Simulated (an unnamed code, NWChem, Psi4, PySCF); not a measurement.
# PBE and CCSDT for CN

CN has 2 atoms, and is taken here with a charge of +1 and with spin multiplicity 1. A run at the CCSDT/cc-pVTZ level (60 basis functions) finished in PySCF, on 1 thread of an Arm Neoverse V2.

Neighbour distances: C–N 1.16 Å. Single points, computed with the unnamed code.

| Method | Basis | Energy (hartree) | Correlation energy (hartree) | Wall time | Hardware | Notes |
| --- | --- | --- | --- | --- | --- | --- |
| PBE | cc-pVTZ (60 functions) | −92.11123 | – | 4.7 s | 1 thread, Intel Xeon Platinum 8581C (Emerald Rapids) | unrestricted |
| B97M-V | cc-pVTZ (60 functions) | −92.20626 | – | 11 s | 1 thread, Intel Xeon Platinum 8581C (Emerald Rapids) | unrestricted |
| r²SCAN | cc-pVTZ (60 functions) | −92.16870 | – | 3.8 s | 1 thread, Intel Xeon Platinum 8581C (Emerald Rapids) | unrestricted; also forces |
| HF | cc-pVTZ (60 functions) | −91.77417 | – | 0.57 s | 1 thread, Intel Xeon Platinum 8581C (Emerald Rapids) | unrestricted |
| B3LYP | cc-pVTZ (60 functions) | −92.21364 | – | 2.5 s | 1 thread, Intel Xeon Platinum 8581C (Emerald Rapids) | unrestricted |
| PBE0 | cc-pVTZ (60 functions) | −92.10186 | – | 1.8 s | 1 thread, Intel Xeon Platinum 8581C (Emerald Rapids) | unrestricted; also forces |
| ωB97M-V | cc-pVTZ (60 functions) | −92.18539 | – | 9.0 s | 1 thread, Intel Xeon Platinum 8581C (Emerald Rapids) | unrestricted; also forces |
| B2PLYP | cc-pVTZ (60 functions) | −92.14137 | – | 3.5 s | 1 thread, Intel Xeon Platinum 8581C (Emerald Rapids) | 2 frozen orbitals; unrestricted |
| MP2 | def2-SVPD (40 functions) | −91.79805 | −0.25616 | 0.48 s | 1 thread, Arm Neoverse V1 | 2 frozen orbitals |
| RPA@PBE | cc-pVTZ (60 functions) | −92.18244 | −0.50375 | 7.0 s | 1 thread, Intel Xeon Platinum 8581C (Emerald Rapids) | 2 frozen orbitals; unrestricted |
| BCCD(T) | 6-31G (18 functions) | −91.88951 | −0.32780 | 0.72 s | 1 thread, Arm Neoverse V1 | 2 frozen orbitals |
| CCSDT(Q) | 6-31G (18 functions) | −91.88805 | −0.32634 | 0.90 s | 1 thread, Arm Neoverse V1 | 2 frozen orbitals |
| CCSDTQ | 6-31G (18 functions) | −91.88632 | −0.32462 | 3.8 s | 1 thread, Arm Neoverse V1 | 2 frozen orbitals |
| full CI | 6-31G (18 functions) | −91.88690 | – | 5.5 s | 1 thread, Arm Neoverse V1 | 2 frozen orbitals |
| full CI | 6-31G (18 functions) | −91.88690 | – | 6.0 s | 1 × NVIDIA H100 + 1 thread, AMD EPYC 7R13 (Zen 3) | 2 frozen orbitals |

On like hardware and at like settings, full CI/6-31G (CPU) took about 1.4 times as long as CCSDTQ/6-31G. No ratio to CCSDTQ/6-31G is drawn for full CI/6-31G (GPU), since the runs differ in hardware. ⟨S²⟩ of the unrestricted determinant reaches 1.57, against 0.00 for a pure spin state. The T1 diagnostic reaches 0.096, so coupled cluster is less dependable here than usual.

Neighbour distances: C–N 1.16 Å. Single points, computed with Psi4 1.11. Settings: cc-pVTZ (60 functions).

| Method | Energy (hartree) | Correlation energy (hartree) | HOMO–LUMO gap (eV) | Hardware | Notes |
| --- | --- | --- | --- | --- | --- |
| PBE | −92.09837 | – | 0.25 | 1 thread, Intel Xeon Platinum 8375C (Ice Lake) |  |
| r²SCAN | −92.13838 | – | 0.57 | 1 thread, Intel Xeon Platinum 8375C (Ice Lake) | also forces |
| HF | −91.64151 | – | 10.64 | 1 thread, Intel Xeon Platinum 8375C (Ice Lake) | also forces |
| B3LYP | −92.18879 | – | 2.29 | 1 thread, Intel Xeon Platinum 8375C (Ice Lake) | also forces |
| DSD-PBEP86 | −92.06406 | – | – | 1 thread, AMD EPYC 9R45 (Zen 5) | 2 frozen orbitals; density fitting for correlation |
| MP2 | −92.03342 | −0.39191 | – | 1 thread, Intel Xeon Platinum 8375C (Ice Lake) | 2 frozen orbitals |
| MP3 | −91.97756 | −0.33605 | – | 1 thread, AMD EPYC 9R45 (Zen 5) | 2 frozen orbitals |
| CCSD(T) | −92.06432 | −0.42282 | – | 1 thread, Intel Xeon Platinum 8375C (Ice Lake) | 2 frozen orbitals |

No ratio to PBE is drawn for the higher levels, since the runs differ in hardware or settings. MP2 gives 93 % of the correlation energy of CCSD(T). The T1 diagnostic reaches 0.076, so coupled cluster is less dependable here than usual.

The geometry is the same as just above. Single points, computed with PySCF 2.14.0. Settings: cc-pVTZ (60 functions). Each one ran with 1 thread of an Arm Neoverse V2.

| Method | Energy (hartree) | Correlation energy (hartree) | HOMO–LUMO gap (eV) | Notes |
| --- | --- | --- | --- | --- |
| PBE | −92.09837 | – | 0.25 |  |
| r²SCAN | −92.13838 | – | 0.57 |  |
| PBE0 | −92.07184 | – | 2.85 |  |
| B2PLYP | −92.15076 | – | – | 2 frozen orbitals |
| CCSD(T) | −92.06432 | −0.42282 | – | 2 frozen orbitals |
| CCSDT | −92.05845 | −0.41694 | – | 2 frozen orbitals |

CCSDT lies 5.87 millihartree above CCSD(T). The T1 diagnostic reaches 0.081, so coupled cluster is less dependable here than usual.

The geometry is the same as just above. Single points, computed with NWChem 7.3.0. Settings: cc-pVTZ (60 functions).

| Method | Energy (hartree) | Correlation energy (hartree) | HOMO–LUMO gap (eV) | Hardware | Notes |
| --- | --- | --- | --- | --- | --- |
| PBE | −92.09837 | – | – | 1 thread, Intel Xeon Platinum 8259CL (Cascade Lake) |  |
| r²SCAN | −92.13838 | – | – | 1 thread, Intel Xeon Platinum 8259CL (Cascade Lake) |  |
| HF | −91.64151 | – | 10.64 | 1 thread, Intel Xeon Platinum 8259CL (Cascade Lake) |  |
| B3LYP | −92.18879 | – | 2.29 | 1 thread, Intel Xeon Platinum 8259CL (Cascade Lake) |  |
| B2PLYP | −92.15076 | – | – | 1 thread, Intel Xeon at 2.5 GHz (Skylake/Cascade Lake) | 2 frozen orbitals |
| MP2 | −92.03342 | −0.39191 | – | 1 thread, Intel Xeon Platinum 8259CL (Cascade Lake) | 2 frozen orbitals |
| MP3 | −91.97756 | −0.33605 | – | 1 thread, Intel Xeon at 2.5 GHz (Skylake/Cascade Lake) | 2 frozen orbitals |
| CCSD(T) | −92.06432 | −0.42282 | – | 1 thread, Intel Xeon Platinum 8259CL (Cascade Lake) | 2 frozen orbitals |

MP2 gives 93 % of the correlation energy of CCSD(T).

The CCSDT/cc-pVTZ run was launched with `OMP_NUM_THREADS=1 python calc.py`.

Each time is the wall time of a single run on a host shared with other jobs, which makes it rough. Other jobs may have used the GPU too. The unnamed code was a development build of December 2026, and later builds may differ in speed. Unless noted, its times include a search for a lower state from other starts. The results hold for the settings shown, and need not be converged.
